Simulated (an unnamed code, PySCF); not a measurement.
# C4H7ClO2S: results and run times by method

C4H7ClO2S (SMILES O=S(=O)(Cl)C1CCC1) has 15 atoms, and is taken here as neutral and with spin multiplicity 1. A run at the CCSD(T)/def2-SVP level (155 basis functions) needed 44 s in the unnamed code, on 4 threads of an Arm Neoverse V2.

Neighbour distances include: S–Cl 2.14 Å, S–O 1.46 Å, C–S 1.80 Å, C–C 1.54 to 1.55 Å. Single points, run with the unnamed code. Each run used 4 threads of an Arm Neoverse V2.
- MP2 (def2-TZVPP, 368 functions; 16 frozen orbitals): 11 s; energy −1163.91672 hartree, correlation energy −1.54138 hartree
- CCSD(T) (def2-SVP, 155 functions; 16 frozen orbitals): 44 s; energy −1162.97844 hartree, correlation energy −1.31366 hartree

No ratio is drawn from the two times, since the runs differ in settings.

Another geometry was used too. Neighbour distances include: S–Cl 2.04 Å, S–O 1.43 Å, C–S 1.80 Å, C–C 1.52 to 1.54 Å. NMR calculation with field gradients, run with PySCF 2.14.0 (with in-house routines). Settings: pcSseg-1 (185 functions); density fitting; PBE0. Result: mean C shielding 150.7 ppm, mean H shielding 29.08 ppm, HOMO–LUMO gap 7.73 eV.

Another geometry was used too. Neighbour distances include: S–Cl 2.04 Å, S–O 1.43 Å, C–S 1.81 Å, C–C 1.52 to 1.54 Å. Single point, run with the unnamed code. Settings: def2-SVP (155 functions); no search from other starts. r²SCAN-D4 took 2.3 s on 4 threads of an Arm Neoverse V2. Result: energy −1164.67254 hartree.

The CCSD(T)/def2-SVP run was launched with `dft run input.yaml --threads 4 --pin off --max-ram 7830MiB --events-out events.jsonl --progress --plain --runs-dir runs`.

Times are wall-clock times, each measured once on a shared host, where other jobs can slow it. The unnamed code was a development build of December 2026, and later builds may differ in speed. Unless noted, its times include a search for a lower state from other starts. The results hold for the settings shown, and need not be converged.
